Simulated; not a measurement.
Timings for Ge4H6: PBE, CCSD(T) and more

Ge4H6 has 10 atoms, and is taken here as neutral and with spin multiplicity 1. A run at the CCSD(T)/def2-SVP level (158 basis functions) took 31 s, on 4 threads of an Intel Xeon Platinum 8223CL, building on an earlier run.

Neighbour distances: Ge–Ge 2.44 to 2.74 Å, Ge–H 1.60 to 1.68 Å. Single points, computed with an electronic-structure code. Settings: no search from other starts; started from an earlier run. Each one ran with 4 threads of an Intel Xeon Platinum 8223CL.

Method        Basis                      Energy (hartree)  Correlation energy (hartree)  HOMO–LUMO gap (eV)  Dipole (D)  Wall time  Notes
PBE-D4        def2-TZVP (228 functions)  −8310.31981       –                             2.36                1.89        2.8 s      also forces
r²SCAN-D4     def2-TZVP (228 functions)  −8311.52618       –                             2.57                –           4.3 s
CAM-B3LYP-D4  def2-TZVP (228 functions)  −8312.02560       –                             5.77                –           6.5 s
LC-ωPBE       def2-TZVP (228 functions)  −8310.42087       –                             7.77                –           3.6 s
PBE0-D4       def2-TZVP (228 functions)  −8310.51877       –                             3.78                –           5.5 s
CCSD(T)       def2-SVP (158 functions)   −8304.76514       −0.98713                      –                   –           31 s       36 frozen orbitals

No ratio to PBE-D4/def2-TZVP is drawn for the higher levels, since the runs differ in settings.

The CCSD(T)/def2-SVP run was launched with:
    dft run in.yaml --threads 4 --pin off --events-out ev --progress --plain --max-ram 8704MiB

Each time is the wall time of a single run on a host shared with other jobs, which makes it rough. The times of the program are those of a development build of December 2026. Results belong to these settings; their convergence is not shown here.
